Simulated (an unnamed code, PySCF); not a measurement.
What r²SCAN cost for C3H4BrF

C3H4BrF (SMILES FC=CCBr) has 9 atoms, and is taken here as neutral and with spin multiplicity 1. A TDDFT calculation at the PBE0/def2-SVPD level (156 basis functions) finished in PySCF.

Neighbour distances: C–Br 1.97 Å, C–F 1.34 Å, C–C 1.32 to 1.48 Å, C–H 1.08 to 1.09 Å. Single points, run with the unnamed code. Each run used 2 threads of an Intel Xeon at 2.7 GHz.

Method     Basis                     Energy (hartree)  Wall time  Notes
r²SCAN-D4  def2-SVP (108 functions)  −2790.09704       2.1 s      no search from other starts
HF         STO-3G (42 functions)     −2757.20419       0.31 s

No ratio is drawn from the two times, since the runs differ in settings.

Neighbour distances: C–Br 1.97 Å, C–F 1.34 Å, C–C 1.32 to 1.48 Å, C–H 1.08 to 1.09 Å. TDDFT calculation with polarisability and fields on a grid, computed with PySCF 2.14.0 (with in-house routines). Settings: def2-SVPD (156 functions); density fitting; PBE0 (6 singlets and 2 triplets). Result: lowest singlet excitation 5.62 eV, HOMO–LUMO gap 6.80 eV.

The r²SCAN-D4/def2-SVP run was launched with:
    dft run input.yaml --threads 2 --pin off --max-ram 4350MiB --events-out events.jsonl --progress --plain --runs-dir runs

Each time is the wall time of a single run on a shared host, where other jobs can slow it. The times of the unnamed code are those of a development build of December 2026. Unless noted, its times include a search for a lower state from other starts. The results hold for the settings shown, and need not be converged.
